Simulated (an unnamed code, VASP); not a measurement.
# What PBEsol and HSE06 cost for AgO

The system is a periodic cell of composition AgO. A run at the HSE06 level (4 atoms, 6×6×4 k mesh) needed 29 s in the unnamed code, on 4 threads of an Intel Xeon Platinum 8488C (Sapphire Rapids).

Cell: 4 atoms, edges of 3.233, 3.233 and 5.472 Å, angles of 90°, 90° and 89.7°, 14.30 Å³ per atom. Single points with forces and stress, computed with the unnamed code. Settings: no spin polarisation.

| Method | Basis | k mesh | Gap (eV) | Pressure (GPa) | Wall time | Hardware |
| --- | --- | --- | --- | --- | --- | --- |
| PBEsol | PAW (an earlier set), 420 eV | 4×4×4 | none | 0.0 | 1.3 s | 2 threads, Intel Xeon at 2.3 GHz |
| r²SCAN | PAW (an earlier set), 500 eV | 14×14×8 | none | 2.4 | 23 s | 2 threads, Intel Xeon Platinum 8559C (Emerald Rapids) |
| HSE06 | PAW (an earlier set), 420 eV | 6×6×4 | none | 2.5 | 29 s | 4 threads, Intel Xeon Platinum 8488C (Sapphire Rapids) |

No ratio to PBEsol is drawn for r²SCAN or HSE06, since the runs differ in hardware and settings.

Starting cell: 4 atoms, space group C2/c, edges of 3.404, 3.404 and 5.495 Å, angles of 105°, 105° and 61.4°, 13.33 Å³ per atom. Relaxation of cell and atoms, run with VASP 6.6.1. Settings: plane waves to 660 eV with PAW (Ag, O); a 6×6×4 k mesh; no spin polarisation. r²SCAN result: relaxed volume 13.96 Å³/atom, no gap.

r²SCAN includes a first relaxation with PBE.

The HSE06 run was launched with `dft run input.yaml --threads 4 --pin off --max-ram 10240MiB --backend cpu --events-out ev --progress --plain --runs-dir out`.

Each time is the wall time of a single run on a host shared with other jobs, which makes it rough. The unnamed code was a development build of December 2026, and later builds may differ in speed. The 4×4×4 mesh is coarse, and a denser one would cost more. Results belong to these settings; their convergence is not shown here.
